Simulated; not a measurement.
# C3H2LiNa at 2 levels of theory: results, times and hardware

C3H2LiNa has 7 atoms, and is taken here as neutral and with spin multiplicity 1. A run at the r²SCAN-D4/def2-SVP level (76 basis functions) took 2.2 s, on 2 threads of an Intel Xeon at 2.5 GHz (Skylake/Cascade Lake). Every run below took under ten seconds.

Neighbour distances include: Na–C 2.45 Å, Na–Li 2.72 Å, C–C 1.26 to 1.35 Å, Li–C 1.94 to 2.48 Å. Single points, run with an electronic-structure code. Each run used 2 threads of an Intel Xeon at 2.5 GHz (Skylake/Cascade Lake).
- r²SCAN-D4 (def2-SVP, 76 functions; no search from other starts): 2.2 s; energy −284.95987 hartree
- HF (STO-3G, 31 functions): 0.35 s; energy −280.40385 hartree

No ratio is drawn from the two times, since the runs differ in settings.

The r²SCAN-D4/def2-SVP run was launched with `dft run input.yaml --threads 2 --pin off --max-ram 4350MiB --events-out events.jsonl --progress --plain --runs-dir runs`.

Each time is the wall time of a single run on a host shared with other jobs, which makes it rough. The program was a development build of December 2026, and later builds may differ in speed. Unless noted, its times include a search for a lower state from other starts. The results hold for the settings shown, and need not be converged.
